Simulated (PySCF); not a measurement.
Timings for C6H10O: PBE, HSE06 and more

C6H10O has 17 atoms, and is taken here as neutral and with spin multiplicity 1. An NMR calculation at the HSE06/pcSseg-1 level (169 basis functions) took 45 s in PySCF, on 1 thread of an Arm Neoverse V1.

Neighbour distances: C–O 1.38 to 1.41 Å, C–C 1.53 to 1.85 Å, C–H 1.08 to 1.10 Å. NMR calculations, computed with PySCF 2.14.0 (with in-house routines). Settings: density fitting.

Method  Basis                     Mean C shielding (ppm)  Mean H shielding (ppm)  HOMO–LUMO gap (eV)  Wall time  Hardware
PBE     6-31G (83 functions)      147.6                   30.27                   7.45                21 s       1 thread, Arm Neoverse N1
HSE06   pcSseg-1 (169 functions)  136.3                   29.39                   8.14                45 s       1 thread, Arm Neoverse V1
PBE0    pcSseg-1 (169 functions)  137.0                   29.39                   8.93                29 s       1 thread, Arm Neoverse N1

No ratio to PBE/6-31G is drawn for HSE06/pcSseg-1 or PBE0/pcSseg-1, since the runs differ in hardware or settings.

Times are wall-clock times, each measured once on a shared host, where other jobs can slow it. Results belong to these settings; their convergence is not shown here.
